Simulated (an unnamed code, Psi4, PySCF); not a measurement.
# The cost of calculations on PH3

PH3 has 4 atoms, and is taken here as neutral and with spin multiplicity 3, which need not be its ground state. A run at the CCSDT(Q)/aug-cc-pVDZ level (54 basis functions) needed 42 s in the unnamed code, on 1 thread of an Arm Neoverse V2.

Neighbour distances: P–H 1.44 Å. Single points, computed with the unnamed code.

| Method | Basis | Energy (hartree) | Correlation energy (hartree) | Wall time | Hardware | Notes |
| --- | --- | --- | --- | --- | --- | --- |
| PBE | aug-cc-pVDZ (54 functions) | −342.75758 | – | 7.0 s | 1 thread, Arm Neoverse V2 | unrestricted |
| r²SCAN | aug-cc-pVDZ (54 functions) | −342.89628 | – | 13 s | 1 thread, Arm Neoverse V2 | unrestricted |
| HF | aug-cc-pVDZ (54 functions) | −342.27128 | – | 1.2 s | 1 thread, Arm Neoverse V2 | unrestricted |
| B3LYP | aug-cc-pVDZ (54 functions) | −342.94390 | – | 8.0 s | 1 thread, Arm Neoverse V2 | unrestricted |
| PBE0 | aug-cc-pVDZ (54 functions) | −342.79061 | – | 7.5 s | 1 thread, Arm Neoverse V2 | unrestricted |
| ωB97M-V | aug-cc-pVDZ (54 functions) | −342.87645 | – | 45 s | 1 thread, Arm Neoverse V2 | unrestricted |
| PBE-QIDH | aug-cc-pVDZ (54 functions) | −342.69037 | – | 9.5 s | 1 thread, Arm Neoverse V2 | 5 frozen orbitals; unrestricted |
| RPA@PBE | aug-cc-pVDZ (54 functions) | −342.52244 | −0.26561 | 9.5 s | 1 thread, Arm Neoverse V2 | 5 frozen orbitals; unrestricted |
| CCSD(T) | aug-cc-pVDZ (54 functions) | −342.42642 | −0.16031 | 7.5 s | 1 thread, Arm Neoverse V2 | 5 frozen orbitals; restricted open-shell |
| CCSD(T) | aug-cc-pVTZ (119 functions) | −342.47624 | −0.19009 | 14 s | 1 × NVIDIA H100 + 2 threads, AMD EPYC 7R13 (Zen 3) | 5 frozen orbitals; restricted open-shell |
| CCSDT(Q) | aug-cc-pVDZ (54 functions) | −342.42774 | −0.15646 | 42 s | 1 thread, Arm Neoverse V2 | 5 frozen orbitals; unrestricted |

No ratio to PBE/aug-cc-pVDZ is drawn for the higher levels, because of different hardware or settings or searches for a lower state.

Another geometry was used too. Neighbour distances: P–H 1.42 Å. Single points, run with Psi4 1.11. Settings: aug-cc-pVTZ (119 functions); unrestricted.

| Method | Energy (hartree) | Correlation energy (hartree) | Dipole (D) | Notes |
| --- | --- | --- | --- | --- |
| PBE | −342.77479 | – | 0.31 |  |
| r²SCAN | −342.91420 | – | 0.32 | also forces |
| HF | −342.26517 | – | 1.19 | also forces |
| PBE0 | −342.80740 | – | 0.35 |  |
| B2PLYP | −342.80702 | – | – | 5 frozen orbitals; density fitting for correlation |
| MP2 | −342.41558 | −0.15041 | – | 5 frozen orbitals |
| MP3 | −342.43879 | −0.17362 | – | 5 frozen orbitals |
| CCSD | −342.44407 | −0.17890 | – | 5 frozen orbitals |

MP2 gives 84 % of the correlation energy of CCSD. The T1 diagnostic reaches 0.047, so coupled cluster is less dependable here than usual.

The geometry is the same as just above. Single points, run with the unnamed code. Settings: unrestricted.

| Method | Basis | Energy (hartree) | Wall time | Hardware | Notes |
| --- | --- | --- | --- | --- | --- |
| PBE | aug-cc-pVTZ (119 functions) | −342.77479 | 24 s | 1 thread, Intel Xeon Platinum 8488C (Sapphire Rapids) |  |
| full CI | 6-31G (19 functions) | −342.24196 | 8.1 s | 1 thread, Arm Neoverse V1 | 5 frozen orbitals |

No ratio is drawn from the two times, since the runs differ in hardware and settings.

The geometry is the same as just above. Single points, computed with PySCF 2.14.0. Settings: unrestricted.

| Method | Basis | Energy (hartree) | Correlation energy (hartree) | Dipole (D) | Notes |
| --- | --- | --- | --- | --- | --- |
| PBE | aug-cc-pVTZ (119 functions) | −342.77479 | – | 0.31 |  |
| r²SCAN | aug-cc-pVTZ (119 functions) | −342.91422 | – | 0.32 |  |
| PBE0 | aug-cc-pVTZ (119 functions) | −342.80740 | – | 0.35 |  |
| B2PLYP | aug-cc-pVTZ (119 functions) | −342.78392 | – | – | 5 frozen orbitals |
| CCSD(T) | def2-TZVPPD (99 functions) | −342.43965 | −0.18713 | – | 5 frozen orbitals |

The CCSDT(Q)/aug-cc-pVDZ run was launched with `dft run in.yaml --threads 1 --pin off --events-out ev --progress --plain --max-ram 2393MiB`.

Times are wall-clock times, each measured once on a host shared with other jobs, which makes it rough. Other jobs may have used the GPU too. The unnamed code was a development build of December 2026, and later builds may differ in speed. Unless noted, its times include a search for a lower state from other starts. The results hold for the settings shown, and need not be converged.
